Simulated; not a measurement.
# Timings for Mo2Si5: PBE, CCSD(T) and more

Mo2Si5 has 7 atoms, and is taken here with a charge of +1 and with spin multiplicity 2. A run at the CCSD(T)/def2-SVP level (152 basis functions) finished in 3.8 min, on 4 threads of an Arm Neoverse V2, building on an earlier run. Every run below took under five minutes.

Neighbour distances: Mo–Mo 2.16 Å, Mo–Si 2.43 to 2.76 Å, Si–Si 2.29 to 2.67 Å. Single points, run with an electronic-structure code. Settings: unrestricted; no search from other starts. Hardware for each run: 4 threads of an Arm Neoverse V2.

| Method | Basis | Energy (hartree) | Correlation energy (hartree) | Wall time | Notes |
| --- | --- | --- | --- | --- | --- |
| PBE-D4 | def2-TZVP (265 functions) | −1583.04400 | – | 18 s | core potential; started from an earlier run; also forces |
| r²SCAN-D4 | def2-TZVP (265 functions) | −1583.60324 | – | 43 s | core potential; started from an earlier run |
| HF | STO-3G (99 functions) | −9299.72181 | – | 9.5 s |  |
| HSE06-D4 | def2-TZVP (265 functions) | −1583.00821 | – | 38 s | core potential; started from an earlier run |
| PBE0-D4 | def2-TZVP (265 functions) | −1583.03824 | – | 38 s | core potential; started from an earlier run |
| MP2 | def2-TZVP (265 functions) | −1580.74801 | −1.32820 | 23 s | 25 frozen orbitals; core potential; started from an earlier run |
| CCSD(T) | def2-SVP (152 functions) | −1580.05403 | −1.19067 | 3.8 min | 25 frozen orbitals; core potential; started from an earlier run |

No ratio to PBE-D4/def2-TZVP is drawn for the higher levels, since the runs differ in settings. ⟨S²⟩ of the unrestricted determinant reaches 4.91, against 0.75 for a pure spin state. The T1 diagnostic reaches 0.080, so coupled cluster is less dependable here than usual.

The CCSD(T)/def2-SVP run was launched with `dft run in.yaml --threads 4 --pin off --events-out ev --progress --plain --max-ram 4787MiB`.

Each time is the wall time of a single run on a host shared with other jobs, which makes it rough. The program was a development build of December 2026, and later builds may differ in speed. Results belong to these settings; their convergence is not shown here.
